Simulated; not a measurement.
# C2H4B2: results and run times by method

C2H4B2 (SMILES CC1=BB1) has 8 atoms, and is taken here as neutral and with spin multiplicity 1. A run at the CCSD(T)/def2-TZVPP level (180 basis functions) took 33 s, on 2 threads of an Arm Neoverse V2. Every run below took under a minute.

Neighbour distances include: C–C 1.47 Å, B–C 1.37 to 1.62 Å, B–B 1.51 Å, C–H 1.09 Å. Single points, computed with an electronic-structure code. Settings: def2-TZVPP (180 functions). Each one ran with 2 threads of an Arm Neoverse V2.

| Method | Energy (hartree) | Correlation energy (hartree) | HOMO–LUMO gap (eV) | Wall time | Notes |
| --- | --- | --- | --- | --- | --- |
| PBE-D4 | −128.05565 | – | – | 1.6 s |  |
| r²SCAN-D4 | −128.15841 | – | – | 3.2 s |  |
| B3LYP-D4 | −128.26166 | – | – | 2.5 s |  |
| PBE0-D4 | −128.07315 | – | 5.64 | 2.1 s |  |
| ωB97M-V | −128.17666 | – | – | 7.0 s |  |
| CCSD(T) | −127.92662 | −0.58120 | – | 33 s | 4 frozen orbitals |

At the same numerical settings on the same kind of machine, r²SCAN-D4 took about 2.0 times as long as PBE-D4, ωB97M-V about 4.4 times and CCSD(T) about 20 times.

The CCSD(T) run was launched with `dft run in.yaml --threads 2 --pin off --events-out ev --progress --plain --max-ram 4352MiB`.

Each time is the wall time of a single run on a host shared with other jobs, which makes it rough. The times of the program are those of a development build of December 2026. Unless noted, its times include a search for a lower state from other starts. Results belong to these settings; their convergence is not shown here.
